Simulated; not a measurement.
# C3H13InO2 at 11 levels of theory: results, times and hardware

C3H13InO2 has 19 atoms, and is taken here as neutral and with spin multiplicity 1. A run at the CCSD(T)/def2-TZVPP level (387 basis functions) needed 17 s, on one NVIDIA H100 GPU and 4 threads of an AMD EPYC 7R13 (Zen 3). Every run below took under a minute.

Neighbour distances include: In–O 2.36 Å, In–C 2.14 to 2.45 Å, In–H 2.12 Å, O–H 0.96 to 1.18 Å. No bond of normal length joins C3H11InO and H2O, which come within 1.89 Å. The geometry comes from a search for a transition state. Single points, run with an electronic-structure code. Settings: core potential. Hardware for each run: one NVIDIA H100 GPU and 4 threads of an AMD EPYC 7R13 (Zen 3).

| Method | Basis | Energy (hartree) | Correlation energy (hartree) | HOMO–LUMO gap (eV) | Wall time | Notes |
| --- | --- | --- | --- | --- | --- | --- |
| BLYP-D4 | def2-TZVPP (387 functions) | −462.69316 | – | – | 5.5 s |  |
| PBE-D4 | def2-TZVPP (387 functions) | −462.49759 | – | – | 3.5 s |  |
| B97M-V | def2-TZVPP (387 functions) | −462.77748 | – | – | 8.0 s |  |
| r²SCAN-D4 | def2-TZVPP (387 functions) | −462.74893 | – | – | 9.0 s |  |
| B3LYP-D4 | def2-TZVPP (387 functions) | −462.92575 | – | – | 3.8 s |  |
| PBE0-D4 | def2-TZVPP (387 functions) | −462.51703 | – | 6.73 | 4.1 s |  |
| ωB97M-V | def2-TZVPP (387 functions) | −462.63148 | – | – | 4.9 s |  |
| B2PLYP | def2-TZVPP (387 functions) | −462.38616 | – | – | 6.5 s | 9 frozen orbitals |
| MP2 | def2-QZVPP (757 functions) | −461.84752 | −1.66562 | – | 6.0 s | 9 frozen orbitals |
| RPA@PBE | def2-TZVPP (387 functions) | −462.29698 | −2.20733 | – | 6.5 s | 9 frozen orbitals |
| CCSD(T) | def2-TZVPP (387 functions) | −461.65914 | −1.49192 | – | 17 s | 9 frozen orbitals |

No ratio to PBE-D4/def2-TZVPP is drawn for the higher levels, because of different settings or a GPU on a shared host.

The CCSD(T)/def2-TZVPP run was launched with `dft run in.yaml --threads 4 --pin off --events-out ev --progress --plain --max-ram 66560MiB --backend cuda --devices 0, --max-vram 37GiB`.

Times are wall-clock times, each measured once on a shared host, where other jobs can slow it. Other jobs may have used the GPU too. The times of the program are those of a development build of December 2026. Unless noted, its times include a search for a lower state from other starts. The results hold for the settings shown, and need not be converged.
